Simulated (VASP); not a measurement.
# ZnPb2N2: results and run times by method

The system is a crystal of composition ZnPb2N2. A run at the r²SCAN level (5 atoms, 4×4×2 k mesh) needed 2.9 min in VASP, with 1 MPI rank on an AMD EPYC (Zen 5).

Cell: 5 atoms, space group P-3m1, edges of 3.674, 3.674 and 9.267 Å, angles of 90°, 90° and 120°, 21.66 Å³ per atom. Single points with forces and stress, run with VASP 6.6.1. Settings: no spin polarisation.

| Method | Basis | k mesh | Gap (eV) | Pressure (GPa) | Largest force (eV/Å) | Wall time | Hardware | Notes |
| --- | --- | --- | --- | --- | --- | --- | --- | --- |
| LDA | PAW (N, Pb_d, Zn), 600 eV | 9×9×4 | 0.67 | −5.5 | 0.383 | 3.6 min | 1 MPI rank, Intel Xeon (Emerald Rapids) |  |
| PBE-D3(BJ) | PAW (N, Pb_d, Zn), 600 eV | 9×9×4 | 0.71 | −2.0 | 0.030 | 2.8 min | 1 MPI rank, Intel Xeon | also fields on a grid |
| r²SCAN | PAW (N, Pb_d, Zn), 660 eV | 4×4×2 | 1.00 | −2.2 | 0.246 | 2.9 min | 1 MPI rank, AMD EPYC (Zen 5) |  |

No ratio to PBE-D3(BJ) is drawn for r²SCAN, since the runs differ in hardware and settings. The time of r²SCAN includes a first step with PBE, which took 42 s.

Each step of the r²SCAN run was launched with `mpirun -np 1 vasp_std > vasp.out`.

Each time is the wall time of a single run on a shared host, where other jobs can slow it. Gaps are read on the k mesh, which can miss the band edges. The results hold for the settings shown, and need not be converged.
